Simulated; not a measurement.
# LaAl6: results and run times by method

LaAl6 has 7 atoms, and is taken here with a charge of +1 and with spin multiplicity 3, which need not be its ground state. A run at the HSE06-D3(BJ)/def2-TZVP level (262 basis functions) took 3.1 min, on 4 threads of an Arm Neoverse V1. Every run below took under five minutes.

Neighbour distances: La–Al 3.08 Å, Al–Al 2.47 to 2.68 Å. Single points, computed with an electronic-structure code. Settings: unrestricted; no search from other starts; core potential. Hardware for each run: 4 threads of an Arm Neoverse V1.
- PBE (def2-SVP, 140 functions): 22 s; energy −1484.72052 hartree
- HSE06-D3(BJ) (def2-TZVP, 262 functions; also forces): 3.1 min; energy −1485.31425 hartree

No cost ratio is given, since the runs differ in settings.

The HSE06-D3(BJ)/def2-TZVP run was launched with `dft run in.yaml --threads 4 --pin off --events-out ev --progress --plain --max-ram 4787MiB`.

Times are wall-clock times, each measured once on a shared host, where other jobs can slow it. The program was a development build of December 2026, and later builds may differ in speed. Results belong to these settings; their convergence is not shown here.
